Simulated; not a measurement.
# C2HF3Ti at 2 levels of theory: results, times and hardware

C2HF3Ti has 7 atoms, and is taken here as neutral and with spin multiplicity 1. A run at the r²SCAN-D4/def2-SVP level (106 basis functions) needed 1.9 s, on 2 threads of an Intel Xeon 6975P-C (Granite Rapids). Every run below took under ten seconds.

Neighbour distances: Ti–F 2.33 to 2.49 Å, Ti–C 1.83 to 2.16 Å, C–F 1.33 to 1.47 Å, C–H 1.09 Å. Single points, run with an electronic-structure code. Each run used 2 threads of an Intel Xeon 6975P-C (Granite Rapids).

| Method | Basis | Energy (hartree) | HOMO–LUMO gap (eV) | Wall time | Notes |
| --- | --- | --- | --- | --- | --- |
| r²SCAN-D4 | def2-SVP (106 functions) | −1225.02989 | 1.33 | 1.9 s | no search from other starts |
| HF | STO-3G (44 functions) | −1209.02458 | – | 0.42 s |  |

No cost ratio is given, since the runs differ in settings.

The r²SCAN-D4/def2-SVP run was launched with `dft run input.yaml --threads 2 --pin off --max-ram 5220MiB --events-out events.jsonl --progress --plain --runs-dir runs`.

Times are wall-clock times, each measured once on a host shared with other jobs, which makes it rough. The program was a development build of December 2026, and later builds may differ in speed. Unless noted, its times include a search for a lower state from other starts. The results hold for the settings shown, and need not be converged.
